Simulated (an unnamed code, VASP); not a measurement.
# RbNa3O2: PBEsol and r²SCAN

The system is a crystal of composition RbNa3O2. A relaxation of cell and atoms at the r²SCAN+rVV10 level (6 atoms, 6×6×6 k mesh) needed 2.3 min in the unnamed code, on 2 threads of an Arm Neoverse V1.

Starting cell: 6 atoms, space group Imm2, edges of 5.260 Å, angles of 112.6°, 102.6° and 113.4°, 18.47 Å³ per atom. Relaxation of cell and atoms, run with the unnamed code. Settings: plane waves to 500 eV with PAW; a 6×6×6 k mesh; no spin polarisation. r²SCAN+rVV10 took 2.3 min on 2 threads of an Arm Neoverse V1. Result: relaxed volume 17.24 Å³/atom, gap 0.81 eV.

The cell is the same as at the start above. Single point with forces and stress, computed with VASP 6.6.1. Settings: plane waves to 600 eV with PAW (Na_pv, O, Rb_sv); a 6×6×6 k mesh; no spin polarisation; PBEsol with 1 MPI rank on an AMD EPYC (Zen 5). Result: gap 0.25 eV, pressure 0.2 GPa, largest force 0.049 eV/Å.

The r²SCAN+rVV10 run was launched with `dft run input.yaml --threads 2 --pin off --max-ram 2211MiB --backend cpu --events-out ev --progress --plain --runs-dir out`.

Each time is the wall time of a single run on a host shared with other jobs, which makes it rough. The times of the unnamed code are those of a development build of December 2026. Gaps are read on the k mesh, which can miss the band edges. Results belong to these settings; their convergence is not shown here.
